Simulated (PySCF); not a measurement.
# PbO at 4 levels of theory: results, times and hardware

PbO has 2 atoms, and is taken here with a charge of +2 and with spin multiplicity 1. A run at the B3LYP level (40 basis functions) needed 0.50 s in PySCF, on 2 threads of an Arm Neoverse V1, building on an earlier run. Every run below took under ten seconds.

Neighbour distances: Pb–O 2.64 Å. Single points with forces, computed with PySCF 2.14.0. Settings: Pb def2-SVP with ECP60, O def2-SVP (40 functions); density fitting; started from an earlier run. Each run used 2 threads of an Arm Neoverse V1.
- PBE: 3.9 s; energy −266.94890 hartree
- HF: 0.20 s; energy −265.71937 hartree, HOMO–LUMO gap 14.13 eV
- B3LYP: 0.50 s; energy −267.07060 hartree, HOMO–LUMO gap 2.23 eV
- ωB97X: 0.60 s; energy −267.02209 hartree, HOMO–LUMO gap 8.51 eV

No ratio to PBE is drawn for B3LYP or ωB97X, because of a start from an earlier run.

The B3LYP run was launched with `OMP_NUM_THREADS=2 python run.py`.

Times are wall-clock times, each measured once on a host shared with other jobs, which makes it rough. The results hold for the settings shown, and need not be converged.
